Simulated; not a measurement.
What B3LYP and PBE0 cost for C3H14BNSi2

C3H14BNSi2 (SMILES BN([SiH2]C)[SiH](C)C) has 21 atoms, and is taken here as neutral and with spin multiplicity 3, which need not be its ground state. A run at the PBE0-D3(BJ)/cc-pVTZ-DK level (414 basis functions) finished in 13 s, on one NVIDIA H100 GPU and 4 threads of an AMD EPYC 7R13 (Zen 3). Every run below took under a minute.

Neighbour distances include: Si–N 1.76 Å, Si–C 1.86 to 1.87 Å, B–N 1.41 Å, Si–H 1.48 to 1.49 Å. Single point with forces, computed with an electronic-structure code. Settings: aug-cc-pVDZ (295 functions); unrestricted. B3LYP-D3(BJ) took 19 s on one NVIDIA H100 GPU and 4 threads of an AMD EPYC 7R13 (Zen 3). Result: energy −781.32158 hartree, dipole 5.20 D.

Another geometry was used too. Neighbour distances include: Si–N 1.65 to 2.07 Å, Si–C 1.73 to 1.89 Å, B–N 1.45 Å, Si–H 1.31 to 1.58 Å. The geometry need not be a minimum. Single point with forces, computed with an electronic-structure code. Settings: cc-pVTZ-DK (414 functions); unrestricted. PBE0-D3(BJ) took 13 s on one NVIDIA H100 GPU and 4 threads of an AMD EPYC 7R13 (Zen 3). Result: energy −781.96041 hartree, dipole 5.72 D.

The PBE0-D3(BJ)/cc-pVTZ-DK run was launched with:
    dft run in.yaml --threads 4 --pin off --events-out ev --progress --plain --max-ram 66560MiB --backend cuda --devices 0, --max-vram 37GiB

Each time is the wall time of a single run on a shared host, where other jobs can slow it. Other jobs may have used the GPU too. The program was a development build of December 2026, and later builds may differ in speed. Unless noted, its times include a search for a lower state from other starts. Results belong to these settings; their convergence is not shown here.
